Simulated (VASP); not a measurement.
# UCu5 at 2 levels of theory: results, times and hardware

The system is a crystal of composition UCu5. A run at the r²SCAN+U level (6 atoms, 8×8×8 k mesh) finished in 14 min in VASP, with 4 MPI ranks on an Intel Xeon Platinum 8488C (Sapphire Rapids).

Starting cell: 6 atoms, space group F-43m, edges of 4.973 Å, angles of 60°, 14.49 Å³ per atom. Relaxation of the atoms, run with VASP 6.6.1. Further output: populations. Settings: plane waves to 480 eV with PAW (Cu, U); an 8×8×8 k mesh; spin-polarised. PBE+U (U = 4 eV on U) took 13 min with 4 MPI ranks on an AMD EPYC 9R14 (Zen 4). Result: no gap, net moment 0.99 μB.

Another cell: 6 atoms, space group F-43m, edges of 5.005 Å, angles of 60°, 14.78 Å³ per atom. Single point with forces, stress and populations, computed with VASP 6.6.1. Settings: plane waves to 800 eV with PAW (Cu, U); an 8×8×8 k mesh; spin-polarised. r²SCAN+U (U = 2 eV on U) took 14 min with 4 MPI ranks on an Intel Xeon Platinum 8488C (Sapphire Rapids). Result: no gap, pressure 0.0 GPa, largest force 0.012 eV/Å, net moment 2.66 μB.

The time of r²SCAN+U includes a first step with PBE, which took 7.8 min.

Each step of the r²SCAN+U run was launched with `mpirun -np 4 vasp_std > vasp.out`.

Times are wall-clock times, each measured once on a shared host, where other jobs can slow it. Some runs may not have reached the lowest state. The results hold for the settings shown, and need not be converged.
